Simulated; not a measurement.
# C4H10OSi2 at 3 levels of theory: results, times and hardware

C4H10OSi2 (SMILES [SiH3]O[SiH2]C1C=CC1) has 17 atoms, and is taken here as neutral and with spin multiplicity 1. A run at the CCSD(T)/def2-SVP level (156 basis functions) finished in 32 s, on 4 threads of an Arm Neoverse V2. Every run below took under a minute.

Neighbour distances include: Si–O 1.67 to 1.68 Å, Si–C 1.89 Å, C–C 1.36 to 1.58 Å, Si–H 1.50 to 1.51 Å. Single points, run with an electronic-structure code. Each run used 4 threads of an Arm Neoverse V2.

| Method | Basis | Energy (hartree) | Correlation energy (hartree) | Wall time | Notes |
| --- | --- | --- | --- | --- | --- |
| MP2 | def2-TZVPP (379 functions) | −811.30338 | −1.14020 | 17 s | 15 frozen orbitals |
| CCSD(T) | def2-SVP (156 functions) | −810.71750 | −1.03037 | 32 s | 15 frozen orbitals |

No ratio is drawn from the two times, since the runs differ in settings.

Another geometry was used too. Neighbour distances include: Si–O 1.62 Å, Si–C 1.90 Å, C–C 1.33 to 1.56 Å, Si–H 1.46 Å. Single point, run with an electronic-structure code. Settings: def2-SVP (156 functions); no search from other starts. r²SCAN-D4 took 2.0 s on 4 threads of an Arm Neoverse V2. Result: energy −812.11570 hartree.

The CCSD(T)/def2-SVP run was launched with `dft run input.yaml --threads 4 --pin off --max-ram 7830MiB --events-out events.jsonl --progress --plain --runs-dir runs`.

Times are wall-clock times, each measured once on a host shared with other jobs, which makes it rough. The times of the program are those of a development build of December 2026. Unless noted, its times include a search for a lower state from other starts. Results belong to these settings; their convergence is not shown here.
